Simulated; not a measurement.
# Timings for GdNi: PBEsol and r²SCAN

The system is a periodic cell of composition GdNi. A run at the r²SCAN level (24 atoms, 3×3×3 k mesh) needed 68 s, on 8 threads of an Intel Xeon 6975P-C (Granite Rapids).

Cell: 24 atoms, space group Cmcm, edges of 8.401, 8.716 and 8.716 Å, angles of 72.4°, 61.2° and 61.2°, 20.33 Å³ per atom. Single point with forces, stress and populations, run with an electronic-structure code. Settings: plane waves to 500 eV with PAW; a 3×3×3 k mesh; spin-polarised. r²SCAN took 68 s on 8 threads of an Intel Xeon 6975P-C (Granite Rapids). Result: no gap, pressure 0.1 GPa, largest force 0.016 eV/Å, net moment 89.68 μB.

Another cell: 24 atoms, space group Cmcm, edges of 8.374, 8.581 and 8.581 Å, angles of 72°, 60.8° and 60.8°, 19.49 Å³ per atom. Single point with forces, stress and populations, run with an electronic-structure code. Settings: plane waves to 420 eV with PAW; a 3×3×3 k mesh; spin-polarised. PBEsol took 75 s on 8 threads of an Arm Neoverse V1. Result: no gap, pressure 0.0 GPa, largest force 0.025 eV/Å, net moment 85.60 μB.

The r²SCAN run was launched with `dft run input.yaml --threads 8 --pin off --max-ram 14336MiB --backend cpu --events-out ev --progress --plain --runs-dir out`.

Times are wall-clock times, each measured once on a shared host, where other jobs can slow it. The program was a development build of December 2026, and later builds may differ in speed. Some runs may not have reached the lowest state. Results belong to these settings; their convergence is not shown here.
